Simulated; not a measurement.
# BSiH4Se at 2 levels of theory: results, times and hardware

BSiH4Se (SMILES [SiH2+]B[SeH]) has 7 atoms, and is taken here with a charge of +1 and with spin multiplicity 1. A run at the r²SCAN-D4/def2-SVP level (84 basis functions) finished in 0.96 s, on 1 thread of an Intel Xeon 6975P-C (Granite Rapids). Every run below took under ten seconds.

Neighbour distances include: B–Se 1.86 Å, B–Si 1.95 Å, Se–H 1.45 Å, Si–H 1.47 Å. Single points, computed with an electronic-structure code. Hardware for each run: 1 thread of an Intel Xeon 6975P-C (Granite Rapids).

| Method | Basis | Energy (hartree) | Wall time | Notes |
| --- | --- | --- | --- | --- |
| r²SCAN-D4 | def2-SVP (84 functions) | −2717.51993 | 0.96 s | no search from other starts |
| HF | STO-3G (36 functions) | −2685.65521 | 0.14 s |  |

No cost ratio is given, since the runs differ in settings.

The r²SCAN-D4/def2-SVP run was launched with `dft run input.yaml --threads 1 --pin off --max-ram 2610MiB --events-out events.jsonl --progress --plain --runs-dir runs`.

Times are wall-clock times, each measured once on a shared host, where other jobs can slow it. The times of the program are those of a development build of December 2026. Unless noted, its times include a search for a lower state from other starts. Results belong to these settings; their convergence is not shown here.
